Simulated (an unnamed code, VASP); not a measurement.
# RuF3 at 2 levels of theory: results, times and hardware

The system is a crystal of composition RuF3. A run at the r²SCAN level (8 atoms, 6×6×6 k mesh) finished in 5.6 min in VASP, with 1 MPI rank on an Intel Xeon.

Starting cell: 4 atoms, space group I4/mmm, edges of 4.114 Å, angles of 128.1°, 128.1° and 76.4°, 10.46 Å³ per atom. Relaxation of cell and atoms, run with the unnamed code. Further output: populations. Settings: plane waves to 420 eV with PAW; a 14×14×14 k mesh; spin-polarised; PBE. Result: relaxed volume 10.47 Å³/atom, gap 0.15 eV, net moment 5.00 μB.

Another cell: 8 atoms, space group I4/mmm, edges of 3.400, 3.400 and 6.853 Å, angles of 75.6°, 75.6° and 90°, 9.27 Å³ per atom. Single point with forces and stress, computed with VASP 6.6.1. Settings: plane waves to 660 eV with PAW (F, Ru_pv); a 6×6×6 k mesh; no spin polarisation. r²SCAN took 5.6 min with 1 MPI rank on an Intel Xeon. Result: no gap, pressure −0.3 GPa, largest force 0.006 eV/Å.

The time of r²SCAN includes a first step with PBE, which took 86 s.

Each step of the r²SCAN run was launched with `mpirun -np 1 vasp_std > vasp.out`.

Each time is the wall time of a single run on a host shared with other jobs, which makes it rough. The unnamed code was a development build of December 2026. Gaps are read on the k mesh, which can miss the band edges. Results belong to these settings; their convergence is not shown here.
